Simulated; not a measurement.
The cost of calculations on Si3H3ClF

Si3H3ClF (SMILES F[SiH]=[Si+][SiH2]Cl) has 8 atoms, and is taken here with a charge of +1 and with spin multiplicity 1. A run at the r²SCAN-D4/def2-SVP level (101 basis functions) finished in 1.0 s, on 2 threads of an Intel Xeon 6975P-C (Granite Rapids). Every run below took under ten seconds.

Neighbour distances: Si–Cl 2.01 Å, Si–Si 2.29 to 2.44 Å, Si–F 1.60 Å, Si–H 1.46 to 1.47 Å. Single points, run with an electronic-structure code. Each one ran with 2 threads of an Intel Xeon 6975P-C (Granite Rapids).

Method     Basis                     Energy (hartree)  HOMO–LUMO gap (eV)  Wall time  Notes
r²SCAN-D4  def2-SVP (101 functions)  −1429.38870       1.37                1.0 s      no search from other starts
HF         STO-3G (44 functions)     −1410.98634       –                   0.16 s

No cost ratio is given, since the runs differ in settings.

The r²SCAN-D4/def2-SVP run was launched with:
    dft run input.yaml --threads 2 --pin off --max-ram 4350MiB --events-out events.jsonl --progress --plain --runs-dir runs

Times are wall-clock times, each measured once on a shared host, where other jobs can slow it. The times of the program are those of a development build of December 2026. Unless noted, its times include a search for a lower state from other starts. The results hold for the settings shown, and need not be converged.
